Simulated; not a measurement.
# Al2O5 at 2 levels of theory: results, times and hardware

The system is a crystal of composition Al2O5. A run at the r²SCAN level (14 atoms, 6×2×6 k mesh) needed 18 s, on 1 thread of an Intel Xeon 6975P-C (Granite Rapids). Every run below took under a minute.

Cell: 14 atoms, space group Pmmn, edges of 3.757, 11.435 and 3.724 Å, angles of 90°, 11.43 Å³ per atom. Single points with forces and stress, computed with an electronic-structure code. Settings: a 6×2×6 k mesh; no spin polarisation. Hardware for each run: 1 thread of an Intel Xeon 6975P-C (Granite Rapids).

| Method | Basis | Gap (eV) | Pressure (GPa) | Largest force (eV/Å) | Wall time | Notes |
| --- | --- | --- | --- | --- | --- | --- |
| PBE | PAW, 420 eV | 2.88 | 0.0 | 0.003 | 49 s | also bands on a path, DOS and populations |
| r²SCAN | PAW, 500 eV | 3.39 | −5.1 | 0.296 | 18 s |  |

No ratio is drawn from the two times, since the runs differ in settings.

The r²SCAN run was launched with `dft run input.yaml --threads 1 --pin off --max-ram 2560MiB --backend cpu --events-out ev --progress --plain --runs-dir out`.

Times are wall-clock times, each measured once on a host shared with other jobs, which makes it rough. The program was a development build of December 2026, and later builds may differ in speed. Gaps are read on the k mesh, which can miss the band edges. Results belong to these settings; their convergence is not shown here.
